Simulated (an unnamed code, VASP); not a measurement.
# How long does r²SCAN take for Ag2O3?

The system is a crystal of composition Ag2O3. A relaxation of cell and atoms at the r²SCAN+rVV10 level (10 atoms, 8×8×8 k mesh) took 1.7 min in the unnamed code, on 4 threads of an Arm Neoverse V1.

Starting cell: 10 atoms, space group I4/mmm, edges of 8.019 Å, angles of 147.5°, 147.5° and 46.6°, 14.82 Å³ per atom. Relaxation of cell and atoms, run with the unnamed code. Settings: plane waves to 500 eV with PAW; an 8×8×8 k mesh; no spin polarisation. r²SCAN+rVV10 took 1.7 min on 4 threads of an Arm Neoverse V1. Result: relaxed volume 14.51 Å³/atom, no gap.

The cell is the same as at the start above. Single point with forces and stress, run with VASP 6.6.1. Settings: plane waves to 520 eV with PAW (Ag, O); a 6×6×6 k mesh; no spin polarisation; PBEsol with 1 MPI rank on an Intel Xeon Platinum 8559C (Emerald Rapids). Result: no gap, pressure 0.4 GPa, largest force 0.736 eV/Å.

The forces show that the atoms are well away from equilibrium.

The r²SCAN+rVV10 run was launched with `dft run input.yaml --threads 4 --pin off --max-ram 4608MiB --backend cpu --events-out ev --progress --plain --runs-dir out`.

Times are wall-clock times, each measured once on a host shared with other jobs, which makes it rough. The unnamed code was a development build of December 2026, and later builds may differ in speed. The results hold for the settings shown, and need not be converged.
